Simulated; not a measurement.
What HF and r²SCAN cost for CH6BLiOSi

CH6BLiOSi has 11 atoms, and is taken here as neutral and with spin multiplicity 1. A run at the r²SCAN-D4/def2-SVP level (99 basis functions) needed 2.5 s, on 2 threads of an Intel Xeon at 2.7 GHz. Every run below took under ten seconds.

Neighbour distances include: Si–O 1.51 Å, Si–C 1.86 Å, Li–Si 2.67 Å, B–C 1.38 Å. No bond of normal length joins CH4BLiOSi, H and H, which come within 0.81 Å. Single points, run with an electronic-structure code. Each run used 2 threads of an Intel Xeon at 2.7 GHz.

Method     Basis                    Energy (hartree)  Wall time  Notes
r²SCAN-D4  def2-SVP (99 functions)  −438.36409        2.5 s      no search from other starts
HF         STO-3G (35 functions)    −431.88136        0.43 s

No cost ratio is given, since the runs differ in settings.

The r²SCAN-D4/def2-SVP run was launched with:
    dft run input.yaml --threads 2 --pin off --max-ram 4350MiB --events-out events.jsonl --progress --plain --runs-dir runs

Times are wall-clock times, each measured once on a shared host, where other jobs can slow it. The program was a development build of December 2026, and later builds may differ in speed. Unless noted, its times include a search for a lower state from other starts. The results hold for the settings shown, and need not be converged.
